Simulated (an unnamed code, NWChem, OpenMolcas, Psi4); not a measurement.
# Timings for GaSiH4OF: PBE, CCSD(T) and more

GaSiH4OF (SMILES [F][GaH][O][SiH3]) has 8 atoms, and is taken here as neutral and with spin multiplicity 1. A run at the CCSD(T)/def2-QZVPP level (393 basis functions) needed 21 s in the unnamed code, on one NVIDIA H100 GPU and 2 threads of an AMD EPYC 7R13 (Zen 3).

Neighbour distances include: Ga–F 1.75 Å, Ga–O 1.76 Å, Si–O 1.64 Å, Ga–H 1.54 Å. Single points, run with the unnamed code.

| Method | Basis | Energy (hartree) | Correlation energy (hartree) | HOMO–LUMO gap (eV) | Dipole (D) | Wall time | Hardware | Notes |
| --- | --- | --- | --- | --- | --- | --- | --- | --- |
| BLYP-D4 | def2-TZVPP (208 functions) | −2392.06985 | – | 5.36 | – | 2.2 s | 2 threads, AMD EPYC 7R13 (Zen 3) |  |
| revPBE-D4 | def2-TZVPP (208 functions) | −2391.75947 | – | 5.50 | – | 2.2 s | 2 threads, AMD EPYC 7R13 (Zen 3) |  |
| B97M-V | def2-TZVPP (208 functions) | −2391.51175 | – | 5.89 | – | 8.5 s | 2 threads, AMD EPYC 7R13 (Zen 3) |  |
| r²SCAN-D4 | def2-TZVPP (208 functions) | −2391.90019 | – | 6.09 | 1.83 | 4.6 s | 2 threads, AMD EPYC 7R13 (Zen 3) | also forces |
| HSE06-D4 | def2-TZVPP (208 functions) | −2391.44525 | – | 6.87 | – | 4.2 s | 2 threads, AMD EPYC 7R13 (Zen 3) |  |
| PBE0-D4 | def2-TZVPP (208 functions) | −2391.46026 | – | 7.64 | – | 3.8 s | 2 threads, AMD EPYC 7R13 (Zen 3) |  |
| r²SCANh-D4 | def2-TZVPP (208 functions) | −2391.87739 | – | 6.89 | – | 6.5 s | 2 threads, AMD EPYC 7R13 (Zen 3) |  |
| PBE-QIDH | def2-TZVPP (208 functions) | −2391.01971 | – | – | – | 6.5 s | 2 threads, AMD EPYC 7R13 (Zen 3) | 16 frozen orbitals |
| RPA@PBE | def2-TZVPP (208 functions) | −2390.27455 | −1.32999 | – | – | 5.0 s | 2 threads, AMD EPYC 7R13 (Zen 3) | 16 frozen orbitals |
| CCSD(T) | def2-TZVPP (208 functions) | −2389.90720 | −0.88392 | – | – | 3.7 s | 1 × NVIDIA H100 + 2 threads, AMD EPYC 7R13 (Zen 3) | 16 frozen orbitals |
| CCSD(T) | def2-QZVPP (393 functions) | −2390.24891 | −1.16640 | – | – | 21 s | 1 × NVIDIA H100 + 2 threads, AMD EPYC 7R13 (Zen 3) | 16 frozen orbitals |

With matching settings and hardware, PBE0-D4/def2-TZVPP took about 1.7 times as long as BLYP-D4/def2-TZVPP, PBE-QIDH/def2-TZVPP about 3.0 times and RPA@PBE/def2-TZVPP about 2.3 times. No ratio to BLYP-D4/def2-TZVPP is drawn for r²SCAN-D4/def2-TZVPP, CCSD(T)/def2-TZVPP or CCSD(T)/def2-QZVPP, since the runs differ in hardware or settings.

Neighbour distances include: Ga–F 1.75 Å, Ga–O 1.76 Å, Si–O 1.64 Å, Ga–H 1.54 Å. Single points, run with Psi4 1.11. Settings: 6-31G* (86 functions).

| Method | Energy (hartree) | Correlation energy (hartree) | HOMO–LUMO gap (eV) | Dipole (D) | Hardware | Notes |
| --- | --- | --- | --- | --- | --- | --- |
| PBE | −2390.97336 | – | 5.39 | 1.44 | 1 thread, Intel Xeon 6975P-C (Granite Rapids) | also forces |
| r²SCAN | −2391.48279 | – | 6.05 | 1.58 | 1 thread, AMD EPYC 7R43 (Zen 3) |  |
| HF | −2388.61094 | – | 13.80 | 1.82 | 1 thread, Intel Xeon Platinum 8259CL (Cascade Lake) | also forces |
| HSE06 | −2391.07682 | – | 6.83 | 1.59 | 1 thread, AMD EPYC 7R43 (Zen 3) |  |
| DSD-PBEP86 | −2390.19569 | – | – | – | 1 thread, Intel Xeon 6975P-C (Granite Rapids) | 16 frozen orbitals; density fitting for correlation |
| MP2 | −2389.27803 | −0.66708 | – | – | 1 thread, Intel Xeon Platinum 8259CL (Cascade Lake) | 16 frozen orbitals |
| MP3 | −2389.25986 | −0.64892 | – | – | 1 thread, Intel Xeon 6975P-C (Granite Rapids) | 16 frozen orbitals |
| CCSD | −2389.28438 | −0.67344 | – | – | 1 thread, Intel Xeon Platinum 8259CL (Cascade Lake) | 16 frozen orbitals |

MP2 gives 99 % of the correlation energy of CCSD.

The geometry is the same as just above. Single points, run with OpenMolcas 26.06. Settings: 6-31G* (86 functions). Each run used 1 thread of an AMD EPYC 7R43 (Zen 3).

| Method | Energy (hartree) | Correlation energy (hartree) | HOMO–LUMO gap (eV) | Dipole (D) | Notes |
| --- | --- | --- | --- | --- | --- |
| PBE | −2390.97335 | – | 5.39 | 1.44 | also forces |
| r²SCAN | −2391.48287 | – | 6.05 | 1.58 | also forces |
| HF | −2388.61094 | – | 13.80 | 1.82 | also forces |
| PBE0 | −2391.04771 | – | 7.64 | 1.60 | also forces |
| B2PLYP | −2390.96599 | – | – | – | 16 frozen orbitals |
| MP2 | −2389.27803 | −0.66708 | – | – | 16 frozen orbitals |
| CCSD(T) | −2389.29839 | −0.68744 | – | – | 16 frozen orbitals |

MP2 gives 97 % of the correlation energy of CCSD(T).

The geometry is the same as just above. Single points, computed with NWChem 7.3.0.

| Method | Basis | Energy (hartree) | Correlation energy (hartree) | HOMO–LUMO gap (eV) | Dipole (D) | Hardware | Notes |
| --- | --- | --- | --- | --- | --- | --- | --- |
| PBE | 6-31G* (86 functions) | −2390.97336 | – | 5.39 | 1.44 | 1 thread, AMD EPYC 7R43 (Zen 3) | also forces |
| HF | 6-31G* (86 functions) | −2388.61094 | – | 13.80 | 1.82 | 1 thread, AMD EPYC 7R43 (Zen 3) | also forces |
| PBE0 | 6-31G* (86 functions) | −2391.04771 | – | 7.64 | 1.60 | 1 thread, AMD EPYC 7R43 (Zen 3) | also forces |
| B2PLYP | 6-31G** (98 functions) | −2390.97888 | – | – | – | 1 thread, Intel Xeon Platinum 8259CL (Cascade Lake) | 16 frozen orbitals |
| MP2 | 6-31G* (86 functions) | −2389.27803 | −0.66708 | – | – | 1 thread, AMD EPYC 7R43 (Zen 3) | 16 frozen orbitals; also forces |
| CCSD(T) | 6-31G* (86 functions) | −2389.29839 | −0.68744 | – | – | 1 thread, AMD EPYC 7R43 (Zen 3) | 16 frozen orbitals |

With matching settings and hardware, PBE0/6-31G* took about as long as PBE/6-31G*. No ratio to PBE/6-31G* is drawn for B2PLYP/6-31G**, MP2/6-31G* or CCSD(T)/6-31G*, since the runs differ in hardware or settings. MP2/6-31G* gives 97 % of the correlation energy of CCSD(T)/6-31G*.

The CCSD(T)/def2-QZVPP run was launched with `dft run in.yaml --threads 2 --pin off --events-out ev --progress --plain --max-ram 32768MiB --backend cuda --devices 0, --max-vram 18GiB`.

Times are wall-clock times, each measured once on a host shared with other jobs, which makes it rough. Other jobs may have used the GPU too. The times of the unnamed code are those of a development build of December 2026. Unless noted, its times include a search for a lower state from other starts. Results belong to these settings; their convergence is not shown here.
